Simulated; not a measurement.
# LaH3O3: results and run times by method

LaH3O3 has 7 atoms, and is taken here as neutral and with spin multiplicity 3, which need not be its ground state. A run at the PBE0-D4/def2-TZVP level (151 basis functions) took 3.4 s, on 4 threads of an Arm Neoverse V2.

Neighbour distances: La–O 2.16 to 2.51 Å, O–O 1.48 Å, La–H 2.17 Å, O–H 0.96 to 0.97 Å. Single points, run with an electronic-structure code. Settings: def2-TZVP (151 functions); unrestricted; no search from other starts; core potential. Each one ran with 4 threads of an Arm Neoverse V2.
- PBE-D4 (started from an earlier run): 2.5 s; energy −258.83308 hartree
- r²SCAN-D4 (started from an earlier run): 5.5 s; energy −258.94345 hartree
- PBE0-D4: 3.4 s; energy −258.78615 hartree

No ratio to PBE-D4 is drawn for r²SCAN-D4 or PBE0-D4, because of different settings or a start from an earlier run.

The PBE0-D4 run was launched with `dft run in.yaml --threads 4 --pin off --events-out ev --progress --plain --max-ram 3916MiB`.

Times are wall-clock times, each measured once on a host shared with other jobs, which makes it rough. The program was a development build of December 2026, and later builds may differ in speed. The results hold for the settings shown, and need not be converged.
